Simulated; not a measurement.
The cost of calculations on CH3FMgSn

CH3FMgSn (SMILES [CH3][Sn][Mg][F]) has 7 atoms, and is taken here as neutral and with spin multiplicity 1. A run at the CCSD(T)/def2-TZVP level (162 basis functions) finished in 96 s, on 2 threads of an Arm Neoverse V1. Every run below took under five minutes.

Neighbour distances: Mg–Sn 2.90 Å, Sn–C 2.24 Å, Mg–F 1.77 Å, C–H 1.10 Å. Single points, run with an electronic-structure code. Settings: core potential. Hardware for each run: 2 threads of an Arm Neoverse V1.

Method   Basis                       Energy (hartree)  Correlation energy (hartree)  HOMO–LUMO gap (eV)  Dipole (D)  Wall time  Notes
PBE0     def2-TZVPD (195 functions)  −554.00532        –                             2.49                3.26        6.3 s      also forces
CCSD(T)  def2-TZVP (162 functions)   −553.09892        −0.97084                      –                   –           96 s       7 frozen orbitals

No cost ratio is given, since the runs differ in settings.

Another geometry was used too. Neighbour distances: Mg–Sn 2.63 Å, Sn–C 2.24 Å, Mg–F 1.70 Å, C–H 1.09 Å. Single point, run with an electronic-structure code. Settings: def2-SVP (87 functions); no search from other starts; core potential. r²SCAN-D4 took 1.5 s on 2 threads of an Arm Neoverse V1. Result: energy −553.97675 hartree.

The CCSD(T)/def2-TZVP run was launched with:
    dft run input.yaml --threads 2 --pin off --max-ram 4350MiB --events-out events.jsonl --progress --plain --runs-dir runs

Each time is the wall time of a single run on a shared host, where other jobs can slow it. The program was a development build of December 2026, and later builds may differ in speed. Unless noted, its times include a search for a lower state from other starts. Results belong to these settings; their convergence is not shown here.
